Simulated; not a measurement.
# The cost of calculations on C2H6Cl2NSc

C2H6Cl2NSc (SMILES C[N](C)[Sc]([Cl])[Cl]) has 12 atoms, and is taken here as neutral and with spin multiplicity 1. A run at the r²SCAN-D4/def2-SVP level (139 basis functions) finished in 4.5 s, on 2 threads of an Arm Neoverse V2. Every run below took under ten seconds.

Neighbour distances: Sc–Cl 2.25 Å, Sc–N 1.98 Å, C–N 1.47 Å, C–H 1.10 Å. Single points, run with an electronic-structure code. Hardware for each run: 2 threads of an Arm Neoverse V2.
- r²SCAN-D4 (def2-SVP, 139 functions; no search from other starts): 4.5 s; energy −1815.23471 hartree, HOMO–LUMO gap 2.95 eV
- HF (STO-3G, 57 functions): 0.40 s; energy −1793.68781 hartree

No cost ratio is given, since the runs differ in settings.

The r²SCAN-D4/def2-SVP run was launched with `dft run input.yaml --threads 2 --pin off --max-ram 6090MiB --events-out events.jsonl --progress --plain --runs-dir runs`.

Times are wall-clock times, each measured once on a host shared with other jobs, which makes it rough. The times of the program are those of a development build of December 2026. Unless noted, its times include a search for a lower state from other starts. Results belong to these settings; their convergence is not shown here.
